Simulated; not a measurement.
# C3H4ClNSSi at 3 levels of theory: results, times and hardware

C3H4ClNSSi (SMILES [SiH3]c1ncsc1Cl) has 11 atoms, and is taken here as neutral and with spin multiplicity 1. A run at the CCSD(T)/def2-SVP level (130 basis functions) finished in 12 s, on 2 threads of an Intel Xeon 6975P-C (Granite Rapids). Every run below took under a minute.

Neighbour distances include: C–Cl 1.72 Å, C–S 1.74 to 1.76 Å, Si–C 1.89 Å, C–N 1.31 to 1.38 Å. Single points, computed with an electronic-structure code. Hardware for each run: 2 threads of an Intel Xeon 6975P-C (Granite Rapids).
- MP2 (def2-TZVPP, 306 functions; 19 frozen orbitals): 9.3 s; energy −1317.56533 hartree, correlation energy −1.16037 hartree
- CCSD(T) (def2-SVP, 130 functions; 19 frozen orbitals): 12 s; energy −1316.82056 hartree, correlation energy −1.01030 hartree

No cost ratio is given, since the runs differ in settings.

Another geometry was used too. Neighbour distances include: C–Cl 1.70 Å, C–S 1.74 Å, Si–C 1.88 Å, C–N 1.28 to 1.36 Å. Single point, run with an electronic-structure code. Settings: def2-SVP (130 functions); no search from other starts. r²SCAN-D4 took 2.3 s on 2 threads of an Intel Xeon 6975P-C (Granite Rapids). Result: energy −1318.67679 hartree, HOMO–LUMO gap 4.43 eV.

The CCSD(T)/def2-SVP run was launched with `dft run input.yaml --threads 2 --pin off --max-ram 5220MiB --events-out events.jsonl --progress --plain --runs-dir runs`.

Each time is the wall time of a single run on a shared host, where other jobs can slow it. The program was a development build of December 2026, and later builds may differ in speed. Unless noted, its times include a search for a lower state from other starts. Results belong to these settings; their convergence is not shown here.
